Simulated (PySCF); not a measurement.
# How long does PBE0 take for C5HBClFN2?

C5HBClFN2 (SMILES N#Cc1cnbc(Cl)c1F) has 11 atoms, and is taken here as neutral and with spin multiplicity 1. An NMR calculation at the PBE0/pcSseg-1 level (182 basis functions) took 22 s in PySCF, on 1 thread of an Arm Neoverse V1.

Neighbour distances include: C–Cl 1.72 Å, C–F 1.34 Å, C–N 1.15 to 1.32 Å, C–C 1.40 to 1.42 Å. NMR calculations, computed with PySCF 2.14.0 (with in-house routines). Settings: pcSseg-1 (182 functions); density fitting. Hardware for each run: 1 thread of an Arm Neoverse V1.
- CAM-B3LYP (continuum solvent, chloroform): 31 s; mean C shielding 46.0 ppm, mean H shielding 23.62 ppm, HOMO–LUMO gap 6.90 eV
- PBE0: 22 s; mean C shielding 52.0 ppm, mean H shielding 23.93 ppm, HOMO–LUMO gap 4.40 eV

No ratio is drawn from the two times, since the runs differ in settings.

Times are wall-clock times, each measured once on a shared host, where other jobs can slow it. Results belong to these settings; their convergence is not shown here.
